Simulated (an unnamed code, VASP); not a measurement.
# Rb3OCl: PBEsol and r²SCAN

The system is a crystal of composition Rb3OCl. A relaxation of cell and atoms at the r²SCAN+rVV10 level (10 atoms, 4×4×4 k mesh) needed 76 s in the unnamed code, on 4 threads of an Arm Neoverse V1.

Starting cell: 10 atoms, space group I4/mcm, edges of 7.617 Å, angles of 121.8°, 121.8° and 86.9°, 30.35 Å³ per atom. Relaxation of cell and atoms, computed with the unnamed code. Settings: plane waves to 500 eV with PAW; a 4×4×4 k mesh; no spin polarisation. r²SCAN+rVV10 took 76 s on 4 threads of an Arm Neoverse V1. Result: relaxed volume 30.09 Å³/atom, gap 1.13 eV.

The cell is the same as at the start above. Single point with forces and stress, run with VASP 6.6.1. Settings: plane waves to 600 eV with PAW (Cl, O, Rb_sv); a 4×4×4 k mesh; no spin polarisation; PBEsol. Result: gap 0.74 eV, pressure 0.1 GPa, largest force 0.013 eV/Å.

The r²SCAN+rVV10 run was launched with `dft run input.yaml --threads 4 --pin off --max-ram 4608MiB --backend cpu --events-out ev --progress --plain --runs-dir out`.

Each time is the wall time of a single run on a host shared with other jobs, which makes it rough. The unnamed code was a development build of December 2026, and later builds may differ in speed. Gaps are read on the k mesh, which can miss the band edges. The results hold for the settings shown, and need not be converged.
